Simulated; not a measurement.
Timings for CuSi4: PBE, CCSD(T) and more

CuSi4 has 5 atoms, and is taken here with a charge of +1 and with spin multiplicity 1. A run at the CCSD(T)/def2-TZVPP level (232 basis functions) took 74 s, on 4 threads of an Arm Neoverse V2, building on an earlier run. Every run below took under five minutes.

Neighbour distances: Cu–Si 2.46 to 2.63 Å, Si–Si 2.36 to 2.61 Å. Single points, run with an electronic-structure code. Settings: no search from other starts; started from an earlier run. Each one ran with 4 threads of an Arm Neoverse V2.

Method      Basis                       Energy (hartree)  Correlation energy (hartree)  HOMO–LUMO gap (eV)  Wall time  Notes
BLYP-D4     def2-TZVP (193 functions)   −2798.35892       –                             1.06                2.6 s
PBE-D4      def2-TZVP (193 functions)   −2797.43275       –                             1.05                2.4 s      also forces
r²SCAN-D4   def2-TZVP (193 functions)   −2798.10969       –                             1.21                5.5 s
BHLYP-D4    def2-TZVP (193 functions)   −2798.14561       –                             4.12                4.0 s
PBE0-D4     def2-TZVP (193 functions)   −2797.50491       –                             2.56                3.9 s
r²SCANh-D4  def2-TZVP (193 functions)   −2798.07430       –                             1.77                7.5 s
MP2         def2-TZVP (193 functions)   −2795.21371       −0.87289                      –                   3.8 s      29 frozen orbitals
CCSD(T)     def2-TZVPP (232 functions)  −2795.30377       −0.96229                      –                   74 s       29 frozen orbitals

No ratio to PBE-D4/def2-TZVP is drawn for the higher levels, since the runs differ in settings.

The CCSD(T)/def2-TZVPP run was launched with:
    dft run in.yaml --threads 4 --pin off --events-out ev --progress --plain --max-ram 4787MiB

Times are wall-clock times, each measured once on a shared host, where other jobs can slow it. The times of the program are those of a development build of December 2026. The results hold for the settings shown, and need not be converged.
